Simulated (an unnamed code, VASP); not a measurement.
How long does HSE06 take for AlSi40C2H29O8?

The system is a slab of composition AlSi40C2H29O8. A run at the HSE06-D3(BJ) level (80 atoms, 1×1×1 k mesh) needed 16 s in the unnamed code, on one NVIDIA H100 GPU and 4 threads of an AMD EPYC 7R13 (Zen 3).

Cell: 80 atoms, edges of 10.862, 10.862 and 24.070 Å, angles of 90°. Single points, computed with the unnamed code. Settings: a 1×1×1 k mesh; no spin polarisation. Each one ran with one NVIDIA H100 GPU and 4 threads of an AMD EPYC 7R13 (Zen 3).

Method        Basis        Gap (eV)  Largest force (eV/Å)  Wall time  Notes
LDA           PAW, 420 eV  1.18      0.696                 4.8 s      also forces
PBE           PAW, 420 eV  1.31      0.368                 7.6 s      also forces
r²SCAN        PAW, 500 eV  1.56      0.490                 9.5 s      also forces
HSE06-D3(BJ)  PAW, 420 eV  2.06      –                     16 s

No ratio to PBE is drawn for r²SCAN or HSE06-D3(BJ), since the runs differ in settings. The gap is 0.75 eV wider with HSE06-D3(BJ) than with PBE.

The cell is the same as above. Single points with forces and stress, computed with VASP 6.6.1. Settings: a 1×1×1 k mesh; no spin polarisation.

Method        Basis                          Gap (eV)  Largest force (eV/Å)  Hardware                                                 Notes
PBE-D4        PAW (Al, C, H, O, Si), 520 eV  1.31      0.322                 1 MPI rank, Intel Xeon Platinum 8488C (Sapphire Rapids)
r²SCAN        PAW (Al, C, H, O, Si), 580 eV  1.57      0.510                 1 × NVIDIA H100 + 1 MPI rank, AMD EPYC 7R13 (Zen 3)      also fields on a grid
HSE06-D3(BJ)  PAW (Al, C, H, O, Si), 520 eV  2.07      0.567                 1 × NVIDIA H100 + 4 MPI ranks, AMD EPYC 7R13 (Zen 3)     PRECFOCK = Fast; also fields on a grid

From PBE-D4 to HSE06-D3(BJ) the gap goes from 1.31 to 2.07 eV.

Each step of the HSE06-D3(BJ) (VASP) run was launched with:
    mpirun -np 4 vasp_gam > vasp.out

Times are wall-clock times, each measured once on a host shared with other jobs, which makes it rough. Other jobs may have used the GPU too. The times of the unnamed code are those of a development build of December 2026. Gaps lie between the cell's highest filled and lowest empty level on the k mesh. The results hold for the settings shown, and need not be converged.
